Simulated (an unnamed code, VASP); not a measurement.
# Tl3BiO3: results and run times by method

The system is a crystal of composition Tl3BiO3. A relaxation of cell and atoms at the r²SCAN+rVV10 level (7 atoms, 4×4×4 k mesh) took 16 s in the unnamed code, on 4 threads of an Arm Neoverse V2.

Starting cell: 7 atoms, space group Pm-3m, edges of 5.436 Å, angles of 90°, 22.95 Å³ per atom. Relaxation of cell and atoms, computed with the unnamed code. Settings: plane waves to 500 eV with PAW; a 4×4×4 k mesh; no spin polarisation. r²SCAN+rVV10 took 16 s on 4 threads of an Arm Neoverse V2. Result: relaxed volume 22.74 Å³/atom, no gap.

The cell is the same as at the start above. Single point with fields on a grid, computed with VASP 6.6.1. Settings: plane waves to 600 eV with PAW (Bi_d, O, Tl_d); a 4×4×4 k mesh; no spin polarisation; PBEsol. Result: no gap, pressure 0.0 GPa.

The r²SCAN+rVV10 run was launched with `dft run input.yaml --threads 4 --pin off --max-ram 4608MiB --backend cpu --events-out ev --progress --plain --runs-dir out`.

Times are wall-clock times, each measured once on a host shared with other jobs, which makes it rough. The times of the unnamed code are those of a development build of December 2026. The results hold for the settings shown, and need not be converged.
